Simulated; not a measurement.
# Timings for C4H13GeN: PBE, CCSD(T) and more

C4H13GeN has 19 atoms, and is taken here as neutral and with spin multiplicity 1. A run at the CCSD(T)/def2-SVP level (167 basis functions) needed 50 s, on 4 threads of an Intel Xeon at 2.7 GHz, building on an earlier run. Every run below took under a minute.

Neighbour distances include: Ge–N 1.85 Å, Ge–C 1.95 to 1.96 Å, C–N 1.45 Å, C–C 1.52 Å. Single points, run with an electronic-structure code. Settings: no search from other starts. Each one ran with 4 threads of an Intel Xeon at 2.7 GHz.

| Method | Basis | Energy (hartree) | Correlation energy (hartree) | HOMO–LUMO gap (eV) | Dipole (D) | Wall time | Notes |
| --- | --- | --- | --- | --- | --- | --- | --- |
| PBE-D4 | def2-TZVP (281 functions) | −2291.49768 | – | 5.12 | – | 3.9 s | started from an earlier run |
| r²SCAN-D4 | def2-TZVP (281 functions) | −2291.96395 | – | 6.04 | – | 5.5 s | started from an earlier run |
| HF | 6-31G (98 functions) | −2288.44235 | – | 14.27 | – | 1.5 s |  |
| HSE06-D4 | def2-TZVP (281 functions) | −2291.57566 | – | 6.50 | 1.07 | 8.0 s | started from an earlier run; also forces |
| PBE0-D4 | def2-TZVP (281 functions) | −2291.58943 | – | 7.27 | – | 7.5 s | started from an earlier run |
| ωB97X-V | def2-TZVP (281 functions) | −2291.85574 | – | 11.50 | – | 11 s | started from an earlier run |
| PBE-QIDH | def2-TZVP (281 functions) | −2291.21416 | – | – | – | 9.5 s | 14 frozen orbitals; started from an earlier run |
| MP2 | def2-TZVP (281 functions) | −2290.10607 | −1.15366 | – | – | 7.0 s | 14 frozen orbitals; started from an earlier run |
| RPA@PBE | def2-TZVP (281 functions) | −2290.77628 | −1.89889 | – | – | 11 s | 14 frozen orbitals; started from an earlier run |
| CCSD(T) | def2-SVP (167 functions) | −2289.54399 | −1.08980 | – | – | 50 s | 14 frozen orbitals; started from an earlier run |

No ratio to PBE-D4/def2-TZVP is drawn for the higher levels, because of different settings or a start from an earlier run.

Neighbour distances at the start include: Ge–N 1.82 Å, Ge–C 1.97 to 1.99 Å, C–N 1.45 Å, C–C 1.52 Å. Geometry optimisations, run with an electronic-structure code. Settings: def2-SVP (167 functions); no search from other starts.

| Method | Energy (hartree) | HOMO–LUMO gap (eV) | Dipole (D) | Wall time | Hardware |
| --- | --- | --- | --- | --- | --- |
| r²SCAN-D4 | −2291.46355 | 6.30 | 1.14 | 27 s | 4 threads, Intel Xeon at 2.7 GHz |
| PBE0-D4 | −2291.09367 | 7.71 | 1.09 | 34 s | 4 threads, Arm Neoverse V1 |

No cost ratio is given, since the runs differ in hardware.

The CCSD(T)/def2-SVP run was launched with `dft run in.yaml --threads 4 --pin off --events-out ev --progress --plain --max-ram 4787MiB`.

Times are wall-clock times, each measured once on a host shared with other jobs, which makes it rough. The times of the program are those of a development build of December 2026. The results hold for the settings shown, and need not be converged.
